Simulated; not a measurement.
Timings for CH2Ru: PBE, CCSDT(Q) and more

CH2Ru has 4 atoms, and is taken here with a charge of +1 and with spin multiplicity 2. A run at the CCSDT(Q)/def2-SVP level (55 basis functions) needed 16 min, on 1 thread of an AMD EPYC.

Neighbour distances: Ru–C 1.84 Å, C–H 1.10 Å. Single points, run with an electronic-structure code. Settings: def2-SVP (55 functions); core potential. Each one ran with 1 thread of an AMD EPYC.

Method          Energy (hartree)  Correlation energy (hartree)  Wall time  Notes
PBE             −133.72921        –                             47 s       unrestricted
r²SCAN          −133.76861        –                             74 s       unrestricted
HF              −132.77286        –                             42 s       unrestricted
B3LYP           −133.79265        –                             34 s       unrestricted
PBE0            −133.69369        –                             30 s       unrestricted
ωB97M-V         −133.64250        –                             1.7 min    unrestricted
B2PLYP          −133.50274        –                             89 s       5 frozen orbitals; unrestricted
MP2             −133.03068        −0.25782                      38 s       5 frozen orbitals; unrestricted; also forces
RPA@PBE         −133.22362        −0.51250                      56 s       5 frozen orbitals; unrestricted
SC-NEVPT2(9,9)  −133.05973        –                             67 s       frozen core; restricted open-shell
CCSD(T)         −133.08803        −0.31517                      4.2 min    5 frozen orbitals; unrestricted
CCSDT(Q)        −133.09437        −0.32151                      16 min     5 frozen orbitals; unrestricted

No ratio to PBE is drawn for the higher levels, because of different settings or searches for a lower state. ⟨S²⟩ of the unrestricted determinant reaches 1.93, against 0.75 for a pure spin state. CCSDT(Q) lies 6.34 millihartree below CCSD(T). The T1 diagnostic reaches 0.092, so coupled cluster is less dependable here than usual. A busy host probably lengthened the run of HF.

The CCSDT(Q) run was launched with:
    dft run in.yaml --threads 1 --pin off --events-out ev --progress --plain --max-ram 2393MiB

Each time is the wall time of a single run on a host shared with other jobs, which makes it rough. The times of the program are those of a development build of December 2026. Unless noted, its times include a search for a lower state from other starts. Results belong to these settings; their convergence is not shown here.
